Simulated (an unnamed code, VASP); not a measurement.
# Al15Si2P15: results and run times by method

The system is an interface cell of composition Al15Si2P15. A run at the HSE06 level (32 atoms, 4×3×1 k mesh) took 22 s in the unnamed code, on one NVIDIA GB300 GPU and 8 threads of an Arm Neoverse V2.

Cell: 32 atoms, edges of 3.868, 5.470 and 30.943 Å, angles of 90°. Single point with forces, populations and analysis of states, computed with the unnamed code. Settings: plane waves to 420 eV with PAW; a 4×3×1 k mesh; no spin polarisation. HSE06 took 22 s on one NVIDIA GB300 GPU and 8 threads of an Arm Neoverse V2. Result: gap 1.86 eV, largest force 0.027 eV/Å.

The cell is the same as above. Single point with forces and stress, run with VASP 6.6.1. Settings: plane waves to 400 eV with PAW (Al, P, Si); a 6×4×1 k mesh; no spin polarisation; PBEsol with 1 MPI rank on an Intel Xeon (Emerald Rapids). Result: gap 1.07 eV, largest force 0.009 eV/Å.

Times are wall-clock times, each measured once on a shared host, where other jobs can slow it. Other jobs may have used the GPU too. The times of the unnamed code are those of a development build of December 2026. Gaps lie between the cell's highest filled and lowest empty level on the k mesh. Results belong to these settings; their convergence is not shown here.
